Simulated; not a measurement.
# How long does r²SCAN take for LiWS3?

The system is a crystal of composition LiWS3. A run at the r²SCAN level (10 atoms, 10×10×4 k mesh) finished in 7.6 min, on 1 thread of an Intel Xeon 6975P-C (Granite Rapids). Every run below took under ten minutes.

Cell: 10 atoms, space group Cmc2_1, edges of 6.529, 6.529 and 11.759 Å, angles of 90°, 90° and 28.6°, 24.01 Å³ per atom. Single points with forces, stress, bands on a path, DOS, Bader charges and populations, computed with an electronic-structure code. Settings: a 10×10×4 k mesh; no spin polarisation. Hardware for each run: 1 thread of an Intel Xeon 6975P-C (Granite Rapids).

| Method | Basis | Gap (eV) | Pressure (GPa) | Largest force (eV/Å) | Wall time |
| --- | --- | --- | --- | --- | --- |
| PBE | PAW, 420 eV | none | 0.0 | 0.007 | 5.2 min |
| r²SCAN | PAW, 500 eV | none | −1.3 | 0.377 | 7.6 min |

No ratio is drawn from the two times, since the runs differ in settings.

The r²SCAN run was launched with `dft run input.yaml --threads 1 --pin off --max-ram 2560MiB --backend cpu --events-out ev --progress --plain --runs-dir out`.

Times are wall-clock times, each measured once on a shared host, where other jobs can slow it. The times of the program are those of a development build of December 2026. Results belong to these settings; their convergence is not shown here.
